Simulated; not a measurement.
# The cost of calculations on C5H8BF3N2

C5H8BF3N2 has 19 atoms, and is taken here with a charge of +1 and with spin multiplicity 2. A run at the B2PLYP/def2-TZVP level (389 basis functions) took 43 s, on 4 threads of an Arm Neoverse V2, building on an earlier run. Every run below took under a minute.

Neighbour distances include: B–F 1.40 to 1.41 Å, C–N 1.36 to 1.46 Å, C–C 1.37 Å, B–C 1.67 Å. Single points, computed with an electronic-structure code. Settings: def2-TZVP (389 functions); unrestricted; no search from other starts. Each run used 4 threads of an Arm Neoverse V2.

| Method | Energy (hartree) | Wall time | Notes |
| --- | --- | --- | --- |
| PBE-D4 | −628.63919 | 36 s | started from an earlier run |
| PBE0-D4 | −628.65561 | 40 s |  |
| B2PLYP | −628.87199 | 43 s | 11 frozen orbitals; started from an earlier run |

No ratio to PBE-D4 is drawn for PBE0-D4 or B2PLYP, because of different settings or a start from an earlier run.

The B2PLYP run was launched with `dft run in.yaml --threads 4 --pin off --events-out ev --progress --plain --max-ram 6963MiB`.

Times are wall-clock times, each measured once on a shared host, where other jobs can slow it. The times of the program are those of a development build of December 2026. The results hold for the settings shown, and need not be converged.
